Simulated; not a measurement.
# C10H10RuS2 at 3 levels of theory: results, times and hardware

C10H10RuS2 has 23 atoms, and is taken here with a charge of +1 and with spin multiplicity 2. A run at the PBE0-D4/def2-SVP level (257 basis functions) finished in 53 s, on 4 threads of an Arm Neoverse V1. Every run below took under a minute.

Neighbour distances include: Ru–C 2.17 to 2.18 Å, C–S 1.77 Å, C–C 1.43 to 1.44 Å, S–H 1.35 Å. Single points, computed with an electronic-structure code. Settings: def2-SVP (257 functions); unrestricted; no search from other starts; core potential. Each run used 4 threads of an Arm Neoverse V1.
- PBE-D4 (started from an earlier run): 18 s; energy −1276.85509 hartree
- r²SCAN-D4 (started from an earlier run): 42 s; energy −1277.40104 hartree
- PBE0-D4: 53 s; energy −1276.90615 hartree

No ratio to PBE-D4 is drawn for r²SCAN-D4 or PBE0-D4, because of different settings or a start from an earlier run.

The PBE0-D4 run was launched with `dft run in.yaml --threads 4 --pin off --events-out ev --progress --plain --max-ram 6963MiB`.

Each time is the wall time of a single run on a shared host, where other jobs can slow it. The times of the program are those of a development build of December 2026. Results belong to these settings; their convergence is not shown here.
